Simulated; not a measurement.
# What PBE and CCSDT(Q) cost for InH4

InH4 has 5 atoms, and is taken here as neutral and with spin multiplicity 4, which need not be its ground state. A run at the CCSDT(Q)/def2-TZVPD level (92 basis functions) finished in 13 s, on one NVIDIA H100 GPU and 2 threads of an AMD EPYC 7R13 (Zen 3).

Neighbour distances: In–H 1.79 Å. Single points, computed with an electronic-structure code. Settings: unrestricted; core potential.

| Method | Basis | Energy (hartree) | Correlation energy (hartree) | Wall time | Hardware | Notes |
| --- | --- | --- | --- | --- | --- | --- |
| LDA | def2-SVPD (64 functions) | −191.85271 | – | 3.8 s | 1 thread, Arm Neoverse V2 |  |
| PBE | def2-SVPD (64 functions) | −192.21092 | – | 12 s | 1 thread, Arm Neoverse V2 |  |
| r²SCAN | def2-SVPD (64 functions) | −192.29116 | – | 14 s | 1 thread, Arm Neoverse V2 |  |
| HF | def2-SVPD (64 functions) | −191.22591 | – | 1.4 s | 1 thread, Arm Neoverse V2 |  |
| B3LYP | def2-SVPD (64 functions) | −192.28777 | – | 10 s | 1 thread, Arm Neoverse V2 |  |
| PBE0 | def2-SVPD (64 functions) | −192.21064 | – | 2.4 s | 1 thread, Arm Neoverse V2 |  |
| ωB97M-V | def2-SVPD (64 functions) | −192.12474 | – | 22 s | 1 thread, Arm Neoverse V2 |  |
| B2PLYP | def2-SVPD (64 functions) | −191.90968 | – | 4.0 s | 1 thread, Arm Neoverse V2 | 9 frozen orbitals |
| RPA@PBE | def2-SVPD (64 functions) | −191.39918 | −0.20256 | 14 s | 1 thread, Arm Neoverse V2 | 9 frozen orbitals |
| CCSD(T) | def2-SVPD (64 functions) | −191.32451 | −0.09861 | 8.0 s | 1 thread, Arm Neoverse V2 | 9 frozen orbitals |
| CCSD(T) | def2-TZVPD (92 functions) | −191.34041 | −0.10501 | 9.0 s | 1 thread, AMD EPYC 7R13 (Zen 3) | 9 frozen orbitals |
| CCSDT(Q) | def2-SVPD (64 functions) | −191.32568 | −0.09977 | 44 s | 1 thread, Arm Neoverse V2 | 9 frozen orbitals |
| CCSDT(Q) | def2-TZVPD (92 functions) | −191.34160 | −0.10620 | 13 s | 1 × NVIDIA H100 + 2 threads, AMD EPYC 7R13 (Zen 3) | 9 frozen orbitals |

No ratio to PBE/def2-SVPD is drawn for the higher levels, because of different hardware or settings or searches for a lower state. CCSDT(Q)/def2-TZVPD lies 1.19 millihartree below CCSD(T)/def2-TZVPD.

The CCSDT(Q)/def2-TZVPD run was launched with `dft run in.yaml --threads 2 --pin off --events-out ev --progress --plain --max-ram 24576MiB --backend cuda --devices 0, --max-vram 18GiB`.

Times are wall-clock times, each measured once on a shared host, where other jobs can slow it. Other jobs may have used the GPU too. The program was a development build of December 2026, and later builds may differ in speed. Unless noted, its times include a search for a lower state from other starts. The results hold for the settings shown, and need not be converged.
